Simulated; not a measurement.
# Ga47SnN48 at 3 levels of theory: results, times and hardware

The system is a supercell of composition Ga47SnN48 with a charge of −1 per cell. A run at the HSE06 level (96 atoms, 1×1×1 shifted k mesh) needed 84 s, on one NVIDIA H100 GPU and 4 threads of an AMD EPYC 7R13 (Zen 3), building on an earlier run. Every run below took under five minutes.

Cell: 96 atoms, edges of 11.150, 11.150 and 10.487 Å, angles of 90°, 90° and 120°, 11.76 Å³ per atom. Single points with forces, computed with an electronic-structure code. Settings: spin-polarised; total moment held. Each one ran with one NVIDIA H100 GPU and 4 threads of an AMD EPYC 7R13 (Zen 3).

| Method | Basis | k mesh | Gap (eV) | Largest force (eV/Å) | Net moment (μB) | Wall time | Notes |
| --- | --- | --- | --- | --- | --- | --- | --- |
| PBE | PAW (an earlier set), 420 eV | 2×2×2 shifted | none | 0.109 | 2.00 | 31 s | started from an earlier run; also populations, field gradients and analysis of states |
| r²SCAN | PAW (an earlier set), 500 eV | 1×1×1 shifted | none | 0.163 | 2.00 | 5.1 s |  |
| HSE06 | PAW (an earlier set), 420 eV | 1×1×1 shifted | none | 0.155 | 2.00 | 84 s | started from an earlier run; also populations, field gradients and analysis of states |

No ratio to PBE is drawn for r²SCAN or HSE06, since the runs differ in settings. At one k point in this cell, the results of HSE06 may be off.

Each time is the wall time of a single run on a shared host, where other jobs can slow it. Other jobs may have used the GPU too. The times of the program are those of a development build of December 2026. With spin, its times can include a search for a lower state. The 1×1×1 mesh is coarse, and a denser one would cost more. The results hold for the settings shown, and need not be converged.
